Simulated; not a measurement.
# The cost of calculations on CH5AlGeSi

CH5AlGeSi has 9 atoms, and is taken here as neutral and with spin multiplicity 1. A run at the r²SCAN-D4/def2-SVP level (107 basis functions) finished in 4.2 s, on 2 threads of an Intel Xeon at 2.5 GHz (Skylake/Cascade Lake).

Neighbour distances include: Ge–Si 2.41 Å, Al–Ge 2.49 Å, Si–C 1.93 Å, Al–C 2.12 Å. Single points, computed with an electronic-structure code. Each run used 2 threads of an Intel Xeon at 2.5 GHz (Skylake/Cascade Lake).

| Method | Basis | Energy (hartree) | Wall time | Notes |
| --- | --- | --- | --- | --- |
| r²SCAN-D4 | def2-SVP (107 functions) | −2649.41584 | 4.2 s | no search from other starts |
| HF | STO-3G (46 functions) | −2616.56065 | 0.94 s |  |

No cost ratio is given, since the runs differ in settings.

The r²SCAN-D4/def2-SVP run was launched with `dft run input.yaml --threads 2 --pin off --max-ram 4350MiB --events-out events.jsonl --progress --plain --runs-dir runs`.

Times are wall-clock times, each measured once on a shared host, where other jobs can slow it. The program was a development build of December 2026, and later builds may differ in speed. Unless noted, its times include a search for a lower state from other starts. Results belong to these settings; their convergence is not shown here.
